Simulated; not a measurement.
SiH3Cl at 2 levels of theory: results, times and hardware

SiH3Cl has 5 atoms, and is taken here as neutral and with spin multiplicity 1. A geometry optimisation at the PBE0/cc-pVDZ level (51 basis functions) finished in 14 s, on 1 thread of an Arm Neoverse V2. Every run below took under a minute.

Neighbour distances at the start: Si–Cl 2.13 Å, Si–H 1.55 Å, H–H 0.71 Å. No bond of normal length joins SiHCl and H2, which come within 2.68 Å. Geometry optimisation, computed with an electronic-structure code. Settings: cc-pVDZ (51 functions). PBE0 took 14 s on 1 thread of an Arm Neoverse V2. Result: energy −751.17169 hartree, dipole 1.20 D.

Neighbour distances at the start: Si–Cl 2.08 Å, Si–H 1.53 Å, H–H 0.71 Å. No bond of normal length joins SiHCl and H2, which come within 2.55 Å. Geometry optimisation, run with an electronic-structure code. Settings: def2-TZVP (92 functions). r²SCAN-D4 took 7.2 s on 2 threads of an Intel Xeon 6975P-C (Granite Rapids). Result: energy −751.41531 hartree, dipole 1.76 D.

The PBE0/cc-pVDZ run was launched with:
    dft run input.yaml --threads 1 --pin off --max-ram 2048MiB --backend cpu --events-out ev --progress --plain --runs-dir out

Each time is the wall time of a single run on a host shared with other jobs, which makes it rough. The times of the program are those of a development build of December 2026. Unless noted, its times include a search for a lower state from other starts. Results belong to these settings; their convergence is not shown here.
